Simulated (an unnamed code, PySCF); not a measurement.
# How long does CCSD(T) take for Si2H3OI3?

Si2H3OI3 has 9 atoms, and is taken here as neutral and with spin multiplicity 1.

Neighbour distances: Si–I 2.43 to 2.44 Å, Si–O 1.63 to 1.68 Å, Si–H 1.49 Å. Single points, computed with the unnamed code. Settings: def2-TZVPP; core potential.

| Method | Energy (hartree) | Dipole (D) | Wall time | Hardware | Notes |
| --- | --- | --- | --- | --- | --- |
| LDA | −1545.30320 | 1.13 | 3.2 s | 8 threads, AMD EPYC 7R43 (Zen 3) | also forces |
| PBE-D4 | −1549.00419 | 1.06 | 4.3 s | 8 threads, AMD EPYC 7R43 (Zen 3) | also forces |
| B97M-V | −1549.19103 | 0.84 | 13 s | 8 threads, AMD EPYC 7R43 (Zen 3) | also forces |
| r²SCAN-D4 | −1549.67598 | 1.12 | 8.1 s | 8 threads, AMD EPYC 7R43 (Zen 3) | also forces |
| B3LYP-D4 | −1549.75729 | 1.13 | 9.6 s | 8 threads, AMD EPYC 7R43 (Zen 3) | also forces |
| PBE0-D4 | −1549.13885 | 1.13 | 11 s | 8 threads, AMD EPYC 7R43 (Zen 3) | also forces |
| ωB97M-V | −1549.29831 | 1.15 | 15 s | 8 threads, AMD EPYC 7R43 (Zen 3) | also forces |
| PBE-QIDH | −1548.49384 | – | 10 s | 8 threads, AMD EPYC 7R43 (Zen 3) |  |
| MP2 | −1546.70109 | – | 9.0 s | 8 threads, AMD EPYC 7R43 (Zen 3) |  |
| CCSD(T) | −1546.68088 | – | 12 s | 1 × NVIDIA H100 + 2 threads, AMD EPYC 7R13 (Zen 3) |  |

At the same numerical settings on the same kind of machine, r²SCAN-D4 took about 1.9 times as long as PBE-D4, and ωB97M-V about 3.6 times. No ratio to PBE-D4 is drawn for PBE-QIDH, MP2 or CCSD(T), since the runs differ in hardware or settings.

Another geometry was used too. Neighbour distances: Si–I 2.42 to 2.43 Å, Si–O 1.61 to 1.65 Å, Si–H 1.48 Å. Single points, run with PySCF 2.14.0. Settings: density fitting; core potential. Each one ran with 2 threads of an Intel Xeon Platinum 8259CL (Cascade Lake).

| Method | Basis | Energy (hartree) | Correlation energy (hartree) | HOMO–LUMO gap (eV) | Dipole (D) | Notes |
| --- | --- | --- | --- | --- | --- | --- |
| PBE-D4 | def2-TZVPP (307 functions) | −1549.00371 | – | 3.71 | 1.03 |  |
| r²SCAN-D4 | def2-TZVPP (307 functions) | −1549.67654 | – | 4.21 | 1.09 |  |
| B3LYP-D4 | def2-TZVPP (307 functions) | −1549.75776 | – | 5.12 | 1.10 |  |
| PBE-QIDH | def2-TZVPP (307 functions) | −1548.49530 | – | – | – | 23 frozen orbitals |
| MP2 | def2-TZVPP (307 functions) | −1546.70167 | −1.96131 | – | – | 23 frozen orbitals |
| CCSD(T) | def2-SVP (143 functions) | −1545.18249 | −0.78812 | – | – | 23 frozen orbitals |

The CCSD(T)/def2-SVP run was launched with `python input.py`.

Each time is the wall time of a single run on a shared host, where other jobs can slow it. Other jobs may have used the GPU too. The unnamed code was a development build of December 2026, and later builds may differ in speed. Unless noted, its times include a search for a lower state from other starts. Results belong to these settings; their convergence is not shown here.
